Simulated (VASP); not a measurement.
# What r²SCAN and PBE0 cost for BaCuSi2O5

The system is a crystal of composition BaCuSi2O5. A run at the PBE0 level (9 atoms, 2×2×3 k mesh) needed 16 min in VASP, with 1 MPI rank on an AMD EPYC 7R13 (Zen 3).

Cell: 9 atoms, space group C2, edges of 5.998, 5.998 and 4.243 Å, angles of 86.5°, 86.5° and 109.4°, 15.90 Å³ per atom. Single point with forces and stress, computed with VASP 6.6.1. Settings: plane waves to 520 eV with PAW (Ba_sv, Cu, O, Si); a 2×2×3 k mesh; no spin polarisation. PBE0 (PRECFOCK = Fast) took 16 min with 1 MPI rank on an AMD EPYC 7R13 (Zen 3). Result: no gap, pressure 23.4 GPa, largest force 7.872 eV/Å.

The forces show that the atoms are well away from equilibrium. The time of PBE0 includes a first step with PBE, which took 54 s. A busy host probably lengthened the run of PBE0.

Another cell: 9 atoms, space group C2, edges of 5.929, 5.929 and 4.194 Å, angles of 86.5°, 86.5° and 109.4°, 15.36 Å³ per atom. Single point with forces and stress, computed with VASP 6.6.1. Settings: plane waves to 660 eV with PAW (Ba_sv, Cu, O, Si); a 5×5×7 k mesh; no spin polarisation. r²SCAN took 22 min with 1 MPI rank on an Intel Xeon (Emerald Rapids). Result: no gap, pressure 29.0 GPa, largest force 9.646 eV/Å.

The forces show that the atoms are well away from equilibrium. The time of r²SCAN includes a first step with PBE, which took 7.4 min.

Each step of the PBE0 run was launched with `mpirun -np 1 vasp_std > vasp.out`.

Each time is the wall time of a single run on a host shared with other jobs, which makes it rough. The 2×2×3 mesh is coarse, and a denser one would cost more. Results belong to these settings; their convergence is not shown here.
